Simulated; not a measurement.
How long does CCSD(T) take for ZrH3O3I?

ZrH3O3I (SMILES [OH][Zr]([OH])([OH])[I]) has 8 atoms, and is taken here as neutral and with spin multiplicity 1. A run at the CCSD(T)/def2-TZVPP level (241 basis functions) took 7.9 min, on 4 threads of an Arm Neoverse V1. Every run below took under ten minutes.

Neighbour distances: Zr–I 2.76 Å, Zr–O 1.91 Å, O–H 0.95 Å. Single points, computed with an electronic-structure code. Settings: core potential. Each one ran with 4 threads of an Arm Neoverse V1.

Method      Basis                       Energy (hartree)  Correlation energy (hartree)  HOMO–LUMO gap (eV)  Dipole (D)  Wall time  Notes
LDA         def2-TZVPP (241 functions)  −570.49379        –                             4.67                –           2.0 s
BLYP-D4     def2-TZVPP (241 functions)  −572.53111        –                             4.65                –           2.8 s
B97M-V      def2-TZVPP (241 functions)  −572.55355        –                             5.24                –           12 s
r²SCAN-D4   def2-TZVPP (241 functions)  −572.66693        –                             5.21                4.12        6.0 s      also forces
HSE06-D4    def2-TZVPP (241 functions)  −572.38148        –                             5.93                –           4.2 s
PBE0-D4     def2-TZVPP (241 functions)  −572.39449        –                             6.69                –           3.5 s
r²SCAN0-D4  def2-TZVPP (241 functions)  −572.56393        –                             7.02                –           6.5 s
PBE-QIDH    def2-TZVPP (241 functions)  −572.15257        –                             –                   –           7.5 s      7 frozen orbitals
MP2         def2-QZVPP (424 functions)  −571.79560        −1.85347                      –                   –           18 s       7 frozen orbitals
RPA@PBE     def2-TZVPP (241 functions)  −572.06259        −2.21658                      –                   –           8.5 s      7 frozen orbitals
CCSD(T)     def2-TZVPP (241 functions)  −571.51722        −1.59133                      –                   –           7.9 min    7 frozen orbitals

On like hardware and at like settings, PBE-QIDH/def2-TZVPP took about 3.7 times as long as LDA/def2-TZVPP, RPA@PBE/def2-TZVPP about 4.2 times and CCSD(T)/def2-TZVPP about 230 times. No ratio to LDA/def2-TZVPP is drawn for r²SCAN-D4/def2-TZVPP or MP2/def2-QZVPP, since the runs differ in settings.

The CCSD(T)/def2-TZVPP run was launched with:
    dft run in.yaml --threads 4 --pin off --events-out ev --progress --plain --max-ram 10444MiB

Times are wall-clock times, each measured once on a host shared with other jobs, which makes it rough. The times of the program are those of a development build of December 2026. Unless noted, its times include a search for a lower state from other starts. Results belong to these settings; their convergence is not shown here.
